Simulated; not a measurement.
What HF and r²SCAN cost for C3H5KZn

C3H5KZn has 10 atoms, and is taken here as neutral and with spin multiplicity 1. A run at the r²SCAN-D4/def2-SVP level (122 basis functions) took 3.9 s, on 2 threads of an Arm Neoverse V1.

Neighbour distances include: K–Zn 3.01 Å, K–C 2.89 to 3.30 Å, C–C 1.29 Å, K–H 1.80 Å. Single points, run with an electronic-structure code. Each run used 2 threads of an Arm Neoverse V1.

Method     Basis                     Energy (hartree)  Wall time  Notes
r²SCAN-D4  def2-SVP (122 functions)  −2495.93114       3.9 s      no search from other starts
HF         STO-3G (51 functions)     −2465.17934       1.9 s

No ratio is drawn from the two times, since the runs differ in settings.

The r²SCAN-D4/def2-SVP run was launched with:
    dft run input.yaml --threads 2 --pin off --max-ram 4350MiB --events-out events.jsonl --progress --plain --runs-dir runs

Times are wall-clock times, each measured once on a shared host, where other jobs can slow it. The program was a development build of December 2026, and later builds may differ in speed. Unless noted, its times include a search for a lower state from other starts. The results hold for the settings shown, and need not be converged.
